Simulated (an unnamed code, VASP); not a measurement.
# The cost of calculations on Na

The system is a crystal of composition Na. A run at the r²SCAN0 level (1 atom, 5×5×5 k mesh) needed 2.6 s in the unnamed code, on 4 threads of an Arm Neoverse V1.

Starting cell: 1 atom, space group Pm-3m, edges of 3.441 Å, angles of 90°, 40.73 Å³ per atom. Relaxations of cell and atoms, run with VASP 6.6.1. Settings: plane waves to 600 eV with PAW (Na_pv); a 9×9×9 k mesh; no spin polarisation.

| Method | Relaxed volume (Å³/atom) | Gap (eV) |
| --- | --- | --- |
| PBE | 40.14 | none |
| r²SCAN | 39.90 | none |

The cell relaxes to 39.90 Å³ per atom with r²SCAN, against 40.14 with PBE.

Another cell: 1 atom, space group Fm-3m, edges of 3.764 Å, angles of 60°, 37.71 Å³ per atom. Single points, run with the unnamed code. Settings: plane waves to 500 eV with PAW (another set); a 5×5×5 k mesh; no spin polarisation. Each run used 4 threads of an Arm Neoverse V1.

| Method | Gap (eV) | Wall time |
| --- | --- | --- |
| r²SCAN | none | 0.44 s |
| r²SCAN0 | none | 2.6 s |

No cost ratio is given, because of a very short run.

The r²SCAN0 run was launched with `dft run input.yaml --threads 4 --pin off --max-ram 8192MiB --backend cpu --events-out ev --progress --plain --runs-dir out`.

Each time is the wall time of a single run on a shared host, where other jobs can slow it. The unnamed code was a development build of December 2026, and later builds may differ in speed. The results hold for the settings shown, and need not be converged.
